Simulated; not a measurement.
# What PBE and r²SCAN cost for Rb2Pt

The system is a crystal of composition Rb2Pt. A run at the r²SCAN level (6 atoms, 6×6×4 k mesh) needed 71 s, on 1 thread of an Arm Neoverse N1.

Cell: 6 atoms, space group P4/nmm, edges of 5.254, 5.254 and 8.611 Å, angles of 90°, 39.62 Å³ per atom. Single points with forces and stress, run with an electronic-structure code. Settings: a 6×6×4 k mesh; no spin polarisation. Hardware for each run: 1 thread of an Arm Neoverse N1.
- PBE (plane waves to 420 eV with PAW; also bands on a path, DOS, Bader charges, populations and fields on a grid): 3.3 min; gap 1.26 eV, pressure 0.0 GPa, largest force 0.008 eV/Å
- r²SCAN (plane waves to 500 eV with PAW): 71 s; gap 1.49 eV, pressure −0.7 GPa, largest force 0.027 eV/Å

No cost ratio is given, since the runs differ in settings.

The r²SCAN run was launched with `dft run input.yaml --threads 1 --pin off --max-ram 2560MiB --backend cpu --events-out ev --progress --plain --runs-dir out`.

Times are wall-clock times, each measured once on a host shared with other jobs, which makes it rough. The program was a development build of December 2026, and later builds may differ in speed. Gaps are read on the k mesh, which can miss the band edges. Results belong to these settings; their convergence is not shown here.
